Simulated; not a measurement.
# Timings for GaGeNH5Cl: HF and r²SCAN

GaGeNH5Cl has 9 atoms, and is taken here as neutral and with spin multiplicity 1. A run at the r²SCAN-D4/def2-SVP level (121 basis functions) needed 1.9 s, on 2 threads of an Intel Xeon 6975P-C (Granite Rapids).

Neighbour distances include: Ga–Ge 2.90 Å, Ge–Cl 2.11 Å, Ge–N 2.03 Å, Ga–N 2.06 Å. Single points, computed with an electronic-structure code. Each one ran with 2 threads of an Intel Xeon 6975P-C (Granite Rapids).

| Method | Basis | Energy (hartree) | HOMO–LUMO gap (eV) | Wall time | Notes |
| --- | --- | --- | --- | --- | --- |
| r²SCAN-D4 | def2-SVP (121 functions) | −4519.10790 | 4.16 | 1.9 s | no search from other starts |
| HF | STO-3G (55 functions) | −4463.93192 | – | 0.30 s |  |

No ratio is drawn from the two times, since the runs differ in settings.

The r²SCAN-D4/def2-SVP run was launched with `dft run input.yaml --threads 2 --pin off --max-ram 4350MiB --events-out events.jsonl --progress --plain --runs-dir runs`.

Each time is the wall time of a single run on a host shared with other jobs, which makes it rough. The times of the program are those of a development build of December 2026. Unless noted, its times include a search for a lower state from other starts. The results hold for the settings shown, and need not be converged.
